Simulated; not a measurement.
# Timings for MnFe3: PBE and r²SCAN

The system is a crystal of composition MnFe3. A relaxation of cell and atoms at the r²SCAN level (4 atoms, 14×14×14 k mesh) needed 6.7 min, on 1 thread of an Arm Neoverse V2. Every run below took under ten minutes.

Starting cell: 4 atoms, space group Fm-3m, edges of 4.114 Å, angles of 60°, 12.31 Å³ per atom. Relaxations of cell and atoms, computed with an electronic-structure code. Further output: populations. Settings: spin-polarised.

| Method | Basis | k mesh | Relaxed volume (Å³/atom) | Gap (eV) | Net moment (μB) | Wall time | Hardware |
| --- | --- | --- | --- | --- | --- | --- | --- |
| PBE | PAW, 420 eV | 6×6×6 | 11.22 | none | 7.36 | 30 s | 1 thread, Arm Neoverse V1 |
| r²SCAN | PAW, 500 eV | 14×14×14 | 12.54 | none | 11.72 | 6.7 min | 1 thread, Arm Neoverse V2 |

No ratio is drawn from the two times, since the runs differ in hardware and settings.

The r²SCAN run was launched with `dft run input.yaml --threads 1 --pin off --max-ram 3072MiB --backend cpu --events-out ev --progress --plain --runs-dir out`.

Times are wall-clock times, each measured once on a host shared with other jobs, which makes it rough. The program was a development build of December 2026, and later builds may differ in speed. With spin, its times can include a search for a lower state. Some runs may not have reached the lowest state. Results belong to these settings; their convergence is not shown here.
